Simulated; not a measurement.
# Timings for SiH4O: PBE and BHLYP

SiH4O has 6 atoms, and is taken here as neutral and with spin multiplicity 1. A geometry optimisation at the BHLYP/cc-pVDZ level (52 basis functions) needed 9.4 s, on 1 thread of an Intel Xeon at 2.6 GHz (Ice Lake). Every run below took under ten seconds.

Neighbour distances at the start: Si–O 1.68 Å, Si–H 1.53 Å, O–H 0.96 Å, H–H 0.72 Å. No bond of normal length joins SiH2O and H2, which come within 2.50 Å. Geometry optimisation, run with an electronic-structure code. Settings: cc-pVDZ (52 functions). BHLYP took 9.4 s on 1 thread of an Intel Xeon at 2.6 GHz (Ice Lake). Result: energy −367.02646 hartree, dipole 1.19 D.

Neighbour distances at the start: Si–O 1.68 Å, Si–H 1.57 Å, O–H 0.97 Å, H–H 0.72 Å. No bond of normal length joins SiH2O and H2, which come within 2.49 Å. Geometry optimisation, computed with an electronic-structure code. Settings: def2-TZVP (92 functions). PBE took 5.8 s on 2 threads of an Intel Xeon 6975P-C (Granite Rapids). Result: energy −366.88421 hartree, dipole 1.67 D.

The BHLYP/cc-pVDZ run was launched with `dft run input.yaml --threads 1 --pin off --max-ram 2048MiB --backend cpu --events-out ev --progress --plain --runs-dir out`.

Each time is the wall time of a single run on a shared host, where other jobs can slow it. The times of the program are those of a development build of December 2026. Unless noted, its times include a search for a lower state from other starts. Results belong to these settings; their convergence is not shown here.
